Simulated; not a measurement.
# Timings for HfI2F2: MP2 and CCSD(T)

HfI2F2 has 5 atoms, and is taken here as neutral and with spin multiplicity 3, which need not be its ground state. A run at the CCSD(T)/def2-SVP level (112 basis functions) took 35 s, on 2 threads of an Intel Xeon 6975P-C (Granite Rapids). Every run below took under a minute.

Neighbour distances: Hf–I 2.91 Å, I–I 3.20 Å, Hf–F 1.90 Å. Single points, run with an electronic-structure code. Settings: unrestricted; core potential. Each run used 2 threads of an Intel Xeon 6975P-C (Granite Rapids).

| Method | Basis | Energy (hartree) | Correlation energy (hartree) | Wall time | Notes |
| --- | --- | --- | --- | --- | --- |
| MP2 | def2-TZVPP (218 functions) | −841.78683 | −1.78616 | 27 s | 10 frozen orbitals |
| CCSD(T) | def2-SVP (112 functions) | −840.54915 | −0.84030 | 35 s | 10 frozen orbitals |

No ratio is drawn from the two times, since the runs differ in settings.

The CCSD(T)/def2-SVP run was launched with `dft run input.yaml --threads 2 --pin off --max-ram 5220MiB --events-out events.jsonl --progress --plain --runs-dir runs`.

Times are wall-clock times, each measured once on a host shared with other jobs, which makes it rough. The program was a development build of December 2026, and later builds may differ in speed. Unless noted, its times include a search for a lower state from other starts. The results hold for the settings shown, and need not be converged.
